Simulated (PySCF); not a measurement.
How long does PBE0 take for C5H9NSSi?

C5H9NSSi (SMILES CS[SiH2]n1cccc1) has 17 atoms, and is taken here as neutral and with spin multiplicity 1. An NMR calculation at the PBE0/pcSseg-1 level (195 basis functions) needed 40 s in PySCF, on 1 thread of an Arm Neoverse V2. Every run below took under a minute.

Neighbour distances include: Si–S 2.14 Å, C–S 1.82 Å, Si–N 1.75 Å, C–N 1.37 Å. NMR calculations, computed with PySCF 2.14.0 (with in-house routines). Settings: density fitting. Each one ran with 1 thread of an Arm Neoverse V2.

Method  Basis                     Mean C shielding (ppm)  Mean H shielding (ppm)  HOMO–LUMO gap (eV)  Wall time  Notes
PW91    def2-SVP (165 functions)  99.5                    26.95                   4.74                29 s       also field gradients and a triplet excitation
PBE0    pcSseg-1 (195 functions)  86.2                    26.78                   6.57                40 s       also field gradients
ωB97X   cc-pVDZ (165 functions)   105.2                   27.02                   11.00               30 s

No ratio to PW91/def2-SVP is drawn for PBE0/pcSseg-1 or ωB97X/cc-pVDZ, since the runs differ in settings.

Each time is the wall time of a single run on a shared host, where other jobs can slow it. Results belong to these settings; their convergence is not shown here.
